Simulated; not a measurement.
# Li5Si: results and run times by method

Li5Si has 6 atoms, and is taken here as neutral and with spin multiplicity 2. A run at the CCSD(T)/def2-TZVPP level (137 basis functions) took 11 s, on 4 threads of an Intel Xeon 6975P-C (Granite Rapids), building on an earlier run. Every run below took under a minute.

Neighbour distances: Li–Si 2.41 to 2.46 Å, Li–Li 3.06 to 3.07 Å. Single points, computed with an electronic-structure code. Settings: unrestricted; no search from other starts; started from an earlier run. Hardware for each run: 4 threads of an Intel Xeon 6975P-C (Granite Rapids).

| Method | Basis | Energy (hartree) | Correlation energy (hartree) | Dipole (D) | Wall time | Notes |
| --- | --- | --- | --- | --- | --- | --- |
| PBE-D4 | def2-TZVP (107 functions) | −326.85209 | – | 1.97 | 0.90 s | also forces |
| B97M-V | def2-TZVP (107 functions) | −327.15208 | – | – | 2.6 s |  |
| r²SCAN-D4 | def2-TZVP (107 functions) | −327.05592 | – | – | 1.6 s |  |
| CAM-B3LYP-D4 | def2-TZVP (107 functions) | −327.02476 | – | – | 1.1 s |  |
| PBE0-D4 | def2-TZVP (107 functions) | −326.89292 | – | – | 0.95 s |  |
| CCSD(T) | def2-TZVPP (137 functions) | −326.57196 | −0.40341 | – | 11 s | 5 frozen orbitals |

No ratio to PBE-D4/def2-TZVP is drawn for the higher levels, since the runs differ in settings. ⟨S²⟩ of the unrestricted determinant reaches 1.02, against 0.75 for a pure spin state.

The CCSD(T)/def2-TZVPP run was launched with `dft run in.yaml --threads 4 --pin off --events-out ev --progress --plain --max-ram 3916MiB`.

Times are wall-clock times, each measured once on a host shared with other jobs, which makes it rough. The program was a development build of December 2026, and later builds may differ in speed. The results hold for the settings shown, and need not be converged.
